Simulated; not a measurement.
# The cost of calculations on GeSi2NH9S

GeSi2NH9S (SMILES [SiH3]N[SiH](S)[GeH3]) has 14 atoms, and is taken here as neutral and with spin multiplicity 1. A run at the CCSD(T)/def2-SVP level (145 basis functions) finished in 71 s, on 2 threads of an Intel Xeon at 2.5 GHz (Skylake/Cascade Lake). Every run below took under five minutes.

Neighbour distances include: Ge–Si 2.40 Å, Si–S 2.18 Å, Si–N 1.74 to 1.75 Å, Ge–H 1.54 to 1.55 Å. Single points, run with an electronic-structure code. Each run used 2 threads of an Intel Xeon at 2.5 GHz (Skylake/Cascade Lake).
- MP2 (def2-TZVPP, 331 functions; 25 frozen orbitals): 48 s; energy −3111.49883 hartree, correlation energy −0.90408 hartree
- CCSD(T) (def2-SVP, 145 functions; 25 frozen orbitals): 71 s; energy −3110.73913 hartree, correlation energy −0.82601 hartree

No ratio is drawn from the two times, since the runs differ in settings.

Another geometry was used too. Neighbour distances include: Ge–Si 2.33 Å, Si–S 2.16 Å, Si–N 1.72 to 1.74 Å, Ge–H 1.50 Å. Single point, run with an electronic-structure code. Settings: def2-SVP (145 functions); no search from other starts. r²SCAN-D4 took 8.4 s on 2 threads of an Intel Xeon at 2.5 GHz (Skylake/Cascade Lake). Result: energy −3113.67683 hartree, HOMO–LUMO gap 5.32 eV.

The CCSD(T)/def2-SVP run was launched with `dft run input.yaml --threads 2 --pin off --max-ram 5220MiB --events-out events.jsonl --progress --plain --runs-dir runs`.

Times are wall-clock times, each measured once on a shared host, where other jobs can slow it. The times of the program are those of a development build of December 2026. Unless noted, its times include a search for a lower state from other starts. The results hold for the settings shown, and need not be converged.
